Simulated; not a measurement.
# FeGe at 9 levels of theory: results, times and hardware

FeGe has 2 atoms, and is taken here as neutral and with spin multiplicity 5, which need not be its ground state. A run at the RPA@PBE/def2-TZVPP level (112 basis functions) needed 43 s, on one NVIDIA H100 GPU and 2 threads of an AMD EPYC 7R13 (Zen 3).

Neighbour distances: Fe–Ge 2.31 Å. Single points, computed with an electronic-structure code. Settings: def2-TZVPP (112 functions); unrestricted.

| Method | Energy (hartree) | Correlation energy (hartree) | Dipole (D) | Wall time | Hardware | Notes |
| --- | --- | --- | --- | --- | --- | --- |
| PBE | −3340.11121 | – | – | 14 s | 1 × NVIDIA H100 + 2 threads, AMD EPYC 7R13 (Zen 3) |  |
| B97M-V | −3339.97061 | – | – | 62 s | 1 × NVIDIA H100 + 2 threads, AMD EPYC 7R13 (Zen 3) |  |
| r²SCAN | −3340.62349 | – | 2.18 | 14 s | 1 × NVIDIA H100 + 2 threads, AMD EPYC 7R13 (Zen 3) | also forces |
| HF | −3337.75139 | – | – | 89 s | 1 thread, AMD EPYC 7R13 (Zen 3) |  |
| B3LYP | −3340.72784 | – | – | 10 s | 1 × NVIDIA H100 + 2 threads, AMD EPYC 7R13 (Zen 3) |  |
| PBE0 | −3340.15640 | – | 2.40 | 13 s | 1 × NVIDIA H100 + 2 threads, AMD EPYC 7R13 (Zen 3) | also forces |
| ωB97M-V | −3340.44432 | – | 2.53 | 42 s | 1 × NVIDIA H100 + 2 threads, AMD EPYC 7R13 (Zen 3) | also forces |
| B2PLYP | −3339.93543 | – | – | 42 s | 1 × NVIDIA H100 + 2 threads, AMD EPYC 7R13 (Zen 3) | 23 frozen orbitals |
| RPA@PBE | −3338.19490 | −0.60670 | – | 43 s | 1 × NVIDIA H100 + 2 threads, AMD EPYC 7R13 (Zen 3) | 23 frozen orbitals |

No ratio to PBE is drawn for the higher levels, because of different settings or searches for a lower state. ⟨S²⟩ of the unrestricted determinant reaches 7.64, against 6.00 for a pure spin state.

The RPA@PBE run was launched with `dft run in.yaml --threads 2 --pin off --events-out ev --progress --plain --max-ram 15360MiB --backend cuda --devices 0, --max-vram 18GiB`.

Each time is the wall time of a single run on a shared host, where other jobs can slow it. Other jobs may have used the GPU too. The times of the program are those of a development build of December 2026. Unless noted, its times include a search for a lower state from other starts. The results hold for the settings shown, and need not be converged.
